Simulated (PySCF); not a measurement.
How long does PBE0 take for C5H9O2P?

C5H9O2P (SMILES C=CP(=O)(O)C(=C)C) has 17 atoms, and is taken here as neutral and with spin multiplicity 1. A TDDFT calculation at the PBE0/def2-SVPD level (242 basis functions) took 52 s in PySCF, on 1 thread of an Arm Neoverse V1. Every run below took under a minute.

Neighbour distances include: P–O 1.47 to 1.62 Å, C–P 1.82 to 1.83 Å, C–C 1.32 to 1.49 Å, O–H 0.96 Å. TDDFT calculations with polarisability, run with PySCF 2.14.0 (with in-house routines). Settings: density fitting. Each run used 1 thread of an Arm Neoverse V1.

Method  Basis                      Lowest singlet excitation (eV)  HOMO–LUMO gap (eV)  Wall time  Notes
PBE     cc-pVDZ (161 functions)    4.47                            4.40                34 s       3 singlets and 2 triplets
PBE0    def2-SVPD (242 functions)  5.54                            6.86                52 s       6 singlets and 2 triplets; also fields on a grid

No cost ratio is given, since the runs differ in settings.

Each time is the wall time of a single run on a shared host, where other jobs can slow it. The results hold for the settings shown, and need not be converged.
